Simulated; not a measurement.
# How long does r²SCAN take for PbSn2Se3?

The system is a crystal of composition PbSn2Se3. A run at the r²SCAN level (6 atoms, 12×12×12 k mesh) took 67 s, on 4 threads of an AMD EPYC 9R45 (Zen 5). Every run below took under five minutes.

Cell: 6 atoms, space group I4/mmm, edges of 9.672 Å, angles of 154.2°, 154.2° and 36.9°, 28.62 Å³ per atom. Single points with forces and stress, computed with an electronic-structure code. Settings: no spin polarisation. Each one ran with 4 threads of an AMD EPYC 9R45 (Zen 5).

| Method | Basis | k mesh | Gap (eV) | Pressure (GPa) | Largest force (eV/Å) | Wall time | Notes |
| --- | --- | --- | --- | --- | --- | --- | --- |
| PBE | PAW, 420 eV | 6×6×6 | 0.19 | −0.1 | 0.005 | 2.0 s |  |
| r²SCAN | PAW, 500 eV | 12×12×12 | 0.03 | −1.0 | 0.022 | 67 s | also bands on a path, DOS, Bader charges, populations and fields on a grid |

No ratio is drawn from the two times, since the runs differ in settings.

The r²SCAN run was launched with `dft run input.yaml --threads 4 --pin off --max-ram 8192MiB --backend cpu --events-out ev --progress --plain --runs-dir out`.

Times are wall-clock times, each measured once on a shared host, where other jobs can slow it. The times of the program are those of a development build of December 2026. Gaps are read on the k mesh, which can miss the band edges. The results hold for the settings shown, and need not be converged.
